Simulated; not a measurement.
# Timings for CH8AlBSi: PBE0-DH and revPBE0

CH8AlBSi has 12 atoms, and is taken here with a charge of +1 and with spin multiplicity 2. A run at the revPBE0-D4/aug-pcseg-2 level (376 basis functions) needed 45 s, on 2 threads of an Arm Neoverse V1.

Neighbour distances include: Al–Si 2.46 Å, B–Si 1.99 Å, B–C 1.56 Å, Si–H 1.49 Å. Single point, run with an electronic-structure code. Settings: 6-31++G** (128 functions); unrestricted. PBE0-DH (12 frozen orbitals) took 32 s on 2 threads of an Arm Neoverse V1. Result: energy −598.91144 hartree.

Another geometry was used too. Neighbour distances include: Al–Si 2.27 Å, B–Si 1.83 Å, B–C 1.43 Å, Si–H 1.37 Å. The geometry need not be a minimum. Single point with forces, computed with an electronic-structure code. Settings: aug-pcseg-2 (376 functions); unrestricted. revPBE0-D4 took 45 s on 2 threads of an Arm Neoverse V1. Result: energy −599.18270 hartree.

The revPBE0-D4/aug-pcseg-2 run was launched with `dft run in.yaml --threads 2 --pin off --events-out ev --progress --plain --max-ram 4352MiB`.

Each time is the wall time of a single run on a shared host, where other jobs can slow it. The program was a development build of December 2026, and later builds may differ in speed. Unless noted, its times include a search for a lower state from other starts. The results hold for the settings shown, and need not be converged.
